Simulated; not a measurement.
# Timings for C4H8GeN2: HF and r²SCAN

C4H8GeN2 (SMILES Cn1cnc[c]1[GeH3]) has 15 atoms, and is taken here as neutral and with spin multiplicity 1. A run at the r²SCAN-D4/def2-SVP level (156 basis functions) took 4.8 s, on 2 threads of an Arm Neoverse V2.

Neighbour distances include: Ge–C 1.92 Å, C–N 1.31 to 1.43 Å, C–C 1.38 Å, Ge–H 1.48 to 1.50 Å. Single points, computed with an electronic-structure code. Hardware for each run: 2 threads of an Arm Neoverse V2.

| Method | Basis | Energy (hartree) | HOMO–LUMO gap (eV) | Wall time | Notes |
| --- | --- | --- | --- | --- | --- |
| r²SCAN-D4 | def2-SVP (156 functions) | −2343.11600 | 5.36 | 4.8 s | no search from other starts |
| HF | STO-3G (56 functions) | −2313.51925 | – | 0.46 s |  |

No ratio is drawn from the two times, since the runs differ in settings.

The r²SCAN-D4/def2-SVP run was launched with `dft run input.yaml --threads 2 --pin off --max-ram 5220MiB --events-out events.jsonl --progress --plain --runs-dir runs`.

Each time is the wall time of a single run on a shared host, where other jobs can slow it. The program was a development build of December 2026, and later builds may differ in speed. Unless noted, its times include a search for a lower state from other starts. Results belong to these settings; their convergence is not shown here.
